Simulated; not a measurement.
# Timings for C2H7BF2Si: PBE, CCSD(T) and more

C2H7BF2Si (SMILES C[SiH2]C(F)BF) has 13 atoms, and is taken here as neutral and with spin multiplicity 1. A run at the CCSD(T)/def2-TZVPP level (295 basis functions) finished in 16 s, on one NVIDIA H100 GPU and 2 threads of an AMD EPYC 7R13 (Zen 3). Every run below took under a minute.

Neighbour distances include: Si–C 1.87 to 1.92 Å, C–F 1.40 Å, B–F 1.33 Å, B–C 1.55 Å. Single points, run with an electronic-structure code. Each run used one NVIDIA H100 GPU and 2 threads of an AMD EPYC 7R13 (Zen 3).

| Method | Basis | Energy (hartree) | Correlation energy (hartree) | HOMO–LUMO gap (eV) | Dipole (D) | Wall time | Notes |
| --- | --- | --- | --- | --- | --- | --- | --- |
| PBE-D4 | def2-TZVPP (295 functions) | −594.14999 | – | 4.91 | 1.81 | 4.8 s | also forces |
| r²SCAN-D4 | def2-TZVPP (295 functions) | −594.46701 | – | 5.57 | 1.83 | 7.0 s | also forces |
| B3LYP-D4 | def2-TZVPP (295 functions) | −594.69069 | – | 6.90 | 1.78 | 11 s | also forces |
| PBE0-D4 | def2-TZVPP (295 functions) | −594.19943 | – | 7.36 | – | 6.5 s |  |
| ωB97X-V | def2-TZVPP (295 functions) | −594.50268 | – | 11.94 | – | 12 s |  |
| B2PLYP | def2-TZVPP (295 functions) | −594.31222 | – | – | – | 6.5 s | 10 frozen orbitals |
| MP2 | def2-QZVPP (565 functions) | −593.67175 | −1.14924 | – | – | 14 s | 10 frozen orbitals |
| CCSD(T) | def2-TZVPP (295 functions) | −593.65019 | −1.15020 | – | – | 16 s | 10 frozen orbitals |

No ratio to PBE-D4/def2-TZVPP is drawn for the higher levels, because of different settings or a GPU on a shared host.

The CCSD(T)/def2-TZVPP run was launched with `dft run in.yaml --threads 2 --pin off --events-out ev --progress --plain --max-ram 22528MiB --backend cuda --devices 0, --max-vram 18GiB`.

Times are wall-clock times, each measured once on a shared host, where other jobs can slow it. Other jobs may have used the GPU too. The program was a development build of December 2026, and later builds may differ in speed. Unless noted, its times include a search for a lower state from other starts. Results belong to these settings; their convergence is not shown here.
